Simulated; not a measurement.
# Pb2Te2 at 3 levels of theory: results, times and hardware

Pb2Te2 has 4 atoms, and is taken here as neutral and with spin multiplicity 3, which need not be its ground state. A run at the PBE0-D4/def2-TZVPD level (230 basis functions) needed 20 s, on 4 threads of an Arm Neoverse V1.

Neighbour distances: Pb–Pb 3.21 Å, Pb–Te 2.98 Å. Single points, computed with an electronic-structure code. Settings: def2-TZVPD (230 functions); unrestricted; no search from other starts; core potential. Hardware for each run: 4 threads of an Arm Neoverse V1.

| Method | Energy (hartree) | Wall time | Notes |
| --- | --- | --- | --- |
| PBE-D4 | −922.01777 | 9.0 s | started from an earlier run |
| r²SCAN-D4 | −922.34379 | 19 s | started from an earlier run |
| PBE0-D4 | −921.97789 | 20 s |  |

No ratio to PBE-D4 is drawn for r²SCAN-D4 or PBE0-D4, because of different settings or a start from an earlier run.

The PBE0-D4 run was launched with `dft run in.yaml --threads 4 --pin off --events-out ev --progress --plain --max-ram 4787MiB`.

Times are wall-clock times, each measured once on a host shared with other jobs, which makes it rough. The times of the program are those of a development build of December 2026. The results hold for the settings shown, and need not be converged.
